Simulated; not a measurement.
# Timings for Li8Cl8: PBE and PBE0

Li8Cl8 has 16 atoms, and is taken here with a charge of +1 and with spin multiplicity 2. A run at the PBE0-D4/def2-TZVP level (408 basis functions) needed 98 s, on 4 threads of an Arm Neoverse V2. Every run below took under five minutes.

Neighbour distances: Li–Cl 2.30 to 2.47 Å, Li–Li 2.84 to 3.12 Å. Single points, computed with an electronic-structure code. Settings: def2-TZVP (408 functions); unrestricted; no search from other starts. Each one ran with 4 threads of an Arm Neoverse V2.

| Method | Energy (hartree) | Wall time | Notes |
| --- | --- | --- | --- |
| PBE-D4 | −3740.92900 | 36 s | started from an earlier run |
| PBE0-D4 | −3741.24311 | 98 s |  |

No ratio is drawn from the two times, since the runs differ in settings.

The PBE0-D4 run was launched with `dft run in.yaml --threads 4 --pin off --events-out ev --progress --plain --max-ram 6963MiB`.

Times are wall-clock times, each measured once on a host shared with other jobs, which makes it rough. The program was a development build of December 2026, and later builds may differ in speed. The results hold for the settings shown, and need not be converged.
